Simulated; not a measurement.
# The cost of calculations on BeBNH2IF

BeBNH2IF (SMILES B=[NH+][Be-]([F])[I]) has 7 atoms, and is taken here as neutral and with spin multiplicity 1. A run at the r²SCAN-D4/def2-SVP level (87 basis functions) needed 9.7 s, on 1 thread of an AMD EPYC (Zen 3). Every run below took under ten seconds.

Neighbour distances include: Be–I 2.25 Å, Be–F 1.40 Å, B–N 1.26 Å, Be–N 1.90 Å. Single points, run with an electronic-structure code. Each run used 1 thread of an AMD EPYC (Zen 3).
- r²SCAN-D4 (def2-SVP, 87 functions; no search from other starts; core potential): 9.7 s; energy −493.10453 hartree
- HF (STO-3G, 49 functions): 6.4 s; energy −7042.60653 hartree

No cost ratio is given, since the runs differ in settings. A busy host probably lengthened the runs of r²SCAN-D4/def2-SVP and HF/STO-3G.

The r²SCAN-D4/def2-SVP run was launched with `dft run input.yaml --threads 1 --pin off --max-ram 2610MiB --events-out events.jsonl --progress --plain --runs-dir runs`.

Times are wall-clock times, each measured once on a shared host, where other jobs can slow it. The times of the program are those of a development build of December 2026. Unless noted, its times include a search for a lower state from other starts. The results hold for the settings shown, and need not be converged.
